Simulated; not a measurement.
# How long does CCSD(T) take for C4H3Cl2FS?

C4H3Cl2FS (SMILES FCC(Cl)(Cl)C=C=S) has 11 atoms, and is taken here as neutral and with spin multiplicity 1. A run at the CCSD(T)/def2-SVP level (139 basis functions) finished in 26 s, on 4 threads of an Arm Neoverse V2.

Neighbour distances include: C–Cl 1.82 to 1.83 Å, C–S 1.56 Å, C–F 1.37 Å, C–C 1.32 to 1.53 Å. Single points, run with an electronic-structure code. Each one ran with 4 threads of an Arm Neoverse V2.
- MP2 (def2-TZVPP, 323 functions; 20 frozen orbitals): 12 s; energy −1570.68961 hartree, correlation energy −1.43974 hartree
- CCSD(T) (def2-SVP, 139 functions; 20 frozen orbitals): 26 s; energy −1569.70739 hartree, correlation energy −1.21040 hartree

No cost ratio is given, since the runs differ in settings.

Another geometry was used too. Neighbour distances include: C–Cl 1.78 to 1.81 Å, C–S 1.55 Å, C–F 1.36 Å, C–C 1.30 to 1.53 Å. Single point, computed with an electronic-structure code. Settings: def2-SVP (139 functions); no search from other starts. r²SCAN-D4 took 2.4 s on 4 threads of an Arm Neoverse V2. Result: energy −1571.79037 hartree.

The CCSD(T)/def2-SVP run was launched with `dft run input.yaml --threads 4 --pin off --max-ram 7830MiB --events-out events.jsonl --progress --plain --runs-dir runs`.

Each time is the wall time of a single run on a shared host, where other jobs can slow it. The times of the program are those of a development build of December 2026. Unless noted, its times include a search for a lower state from other starts. The results hold for the settings shown, and need not be converged.
